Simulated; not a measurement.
# The cost of calculations on Au3

Au3 has 3 atoms, and is taken here with a charge of +1 and with spin multiplicity 3, which need not be its ground state. A run at the PBE0-D4/def2-TZVP level (120 basis functions) needed 5.5 s, on 4 threads of an Arm Neoverse V2. Every run below took under a minute.

Neighbour distances: Au–Au 2.57 Å. Single points, run with an electronic-structure code. Settings: def2-TZVP (120 functions); unrestricted; no search from other starts; core potential. Each one ran with 4 threads of an Arm Neoverse V2.
- PBE-D4 (started from an earlier run): 6.5 s; energy −407.03066 hartree
- r²SCAN-D4 (started from an earlier run): 10 s; energy −407.07149 hartree
- PBE0-D4: 5.5 s; energy −406.88596 hartree

No ratio to PBE-D4 is drawn for r²SCAN-D4 or PBE0-D4, because of different settings or a start from an earlier run.

The PBE0-D4 run was launched with `dft run in.yaml --threads 4 --pin off --events-out ev --progress --plain --max-ram 3916MiB`.

Times are wall-clock times, each measured once on a shared host, where other jobs can slow it. The program was a development build of December 2026, and later builds may differ in speed. Results belong to these settings; their convergence is not shown here.
